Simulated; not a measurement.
# How long does HSE06 take for Si20H29?

Si20H29 has 49 atoms, and is taken here with a charge of +1 and with spin multiplicity 3, which need not be its ground state. A run at the HSE06-D4/def2-SVP level (505 basis functions) took 18 s, on one NVIDIA H100 GPU and 2 threads of an AMD EPYC 7R13 (Zen 3), building on an earlier run.

Neighbour distances: Si–Si 2.34 to 2.36 Å, Si–H 1.50 to 1.51 Å. Single points, computed with an electronic-structure code. Settings: def2-SVP (505 functions); unrestricted; no search from other starts; density fitting. Each run used one NVIDIA H100 GPU and 2 threads of an AMD EPYC 7R13 (Zen 3).

| Method | Energy (hartree) | Wall time | Notes |
| --- | --- | --- | --- |
| PBE-D4 | −5802.44665 | 11 s | started from an earlier run |
| HSE06-D4 | −5802.89186 | 18 s | started from an earlier run |
| PBE0-D4 | −5803.02597 | 24 s |  |

No ratio to PBE-D4 is drawn for HSE06-D4 or PBE0-D4, because of different settings or a start from an earlier run.

The HSE06-D4 run was launched with `dft run in.yaml --threads 2 --pin off --events-out ev --progress --plain --max-ram 22528MiB --backend cuda --devices 0, --max-vram 18GiB`.

Each time is the wall time of a single run on a shared host, where other jobs can slow it. Other jobs may have used the GPU too. The program was a development build of December 2026, and later builds may differ in speed. Results belong to these settings; their convergence is not shown here.
